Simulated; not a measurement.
# The cost of calculations on C2OS2

C2OS2 (SMILES O=c1sc1=S) has 5 atoms, and is taken here as neutral and with spin multiplicity 3, which need not be its ground state. A run at the PBE0/def2-TZVPD level (206 basis functions) needed 57 s, on 1 thread of an Intel Xeon at 2.5 GHz (Skylake/Cascade Lake). Every run below took under a minute.

Neighbour distances: C–S 1.62 to 1.90 Å, C–O 1.19 Å, C–C 1.42 Å. Single point, run with an electronic-structure code. Settings: def2-TZVPD (206 functions); unrestricted. PBE0 took 57 s on 1 thread of an Intel Xeon at 2.5 GHz (Skylake/Cascade Lake). Result: energy −947.34877 hartree.

Another geometry was used too. Neighbour distances: C–S 1.60 to 1.83 Å, C–O 1.17 Å, C–C 1.39 Å. Single point, computed with an electronic-structure code. Settings: def2-SVP (78 functions); unrestricted; no search from other starts. r²SCAN-D4 took 7.2 s on 1 thread of an Intel Xeon at 2.5 GHz (Skylake/Cascade Lake). Result: energy −947.21769 hartree.

The PBE0/def2-TZVPD run was launched with `dft run input.yaml --threads 1 --pin off --max-ram 2610MiB --events-out events.jsonl --progress --plain --runs-dir runs`.

Times are wall-clock times, each measured once on a shared host, where other jobs can slow it. The times of the program are those of a development build of December 2026. Unless noted, its times include a search for a lower state from other starts. The results hold for the settings shown, and need not be converged.
